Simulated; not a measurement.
# The cost of calculations on C2H8BSe

C2H8BSe (SMILES CB(C)[SeH2+]) has 12 atoms, and is taken here with a charge of +1 and with spin multiplicity 1. A run at the CCSD(T)/def2-SVP level (114 basis functions) took 26 s, on 2 threads of an Intel Xeon at 2.5 GHz (Skylake/Cascade Lake).

Neighbour distances: B–Se 2.14 Å, B–C 1.53 Å, Se–H 1.48 Å, C–H 1.10 to 1.11 Å. Single points, run with an electronic-structure code. Each run used 2 threads of an Intel Xeon at 2.5 GHz (Skylake/Cascade Lake).

| Method | Basis | Energy (hartree) | Correlation energy (hartree) | HOMO–LUMO gap (eV) | Wall time | Notes |
| --- | --- | --- | --- | --- | --- | --- |
| PBE0 | def2-TZVPD (240 functions) | −2506.78519 | – | 7.47 | 18 s | also forces |
| MP2 | def2-TZVPP (253 functions) | −2505.44919 | −0.72830 | – | 16 s | 12 frozen orbitals |
| CCSD(T) | def2-SVP (114 functions) | −2504.99153 | −0.68145 | – | 26 s | 12 frozen orbitals |

No ratio to PBE0/def2-TZVPD is drawn for MP2/def2-TZVPP or CCSD(T)/def2-SVP, since the runs differ in settings.

Another geometry was used too. Neighbour distances: B–Se 2.09 Å, B–C 1.54 Å, Se–H 1.45 Å, C–H 1.09 to 1.10 Å. Single point, run with an electronic-structure code. Settings: def2-SVP (114 functions); no search from other starts. r²SCAN-D4 took 3.6 s on 2 threads of an Intel Xeon at 2.5 GHz (Skylake/Cascade Lake). Result: energy −2506.72362 hartree.

The CCSD(T)/def2-SVP run was launched with `dft run input.yaml --threads 2 --pin off --max-ram 4350MiB --events-out events.jsonl --progress --plain --runs-dir runs`.

Times are wall-clock times, each measured once on a shared host, where other jobs can slow it. The times of the program are those of a development build of December 2026. Unless noted, its times include a search for a lower state from other starts. Results belong to these settings; their convergence is not shown here.
